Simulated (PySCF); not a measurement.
# What KT3 and PBE0 cost for C4H6S2Si

C4H6S2Si (SMILES [SiH3]Sc1cccs1) has 13 atoms, and is taken here as neutral and with spin multiplicity 1. An NMR calculation at the PBE0/pcSseg-1 level (170 basis functions) took 26 s in PySCF, on 1 thread of an Arm Neoverse V2.

Neighbour distances include: Si–S 2.16 Å, C–S 1.72 to 1.75 Å, C–C 1.36 to 1.41 Å, Si–H 1.45 to 1.46 Å. NMR calculations, computed with PySCF 2.14.0 (with in-house routines). Settings: density fitting. Hardware for each run: 1 thread of an Arm Neoverse V2.
- KT3 (def2-SVPD, 206 functions): 31 s; mean C shielding 76.3 ppm, mean H shielding 25.99 ppm, HOMO–LUMO gap 3.76 eV
- OLYP (MINI, 53 functions): 6.9 s; mean C shielding 113.2 ppm, mean H shielding 25.94 ppm, HOMO–LUMO gap 4.02 eV
- PBE0 (pcSseg-1, 170 functions; also field gradients and fields on a grid): 26 s; mean C shielding 51.8 ppm, mean H shielding 25.77 ppm, HOMO–LUMO gap 5.62 eV

No ratio to KT3/def2-SVPD is drawn for PBE0/pcSseg-1, since the runs differ in settings.

Each time is the wall time of a single run on a host shared with other jobs, which makes it rough. Results belong to these settings; their convergence is not shown here.
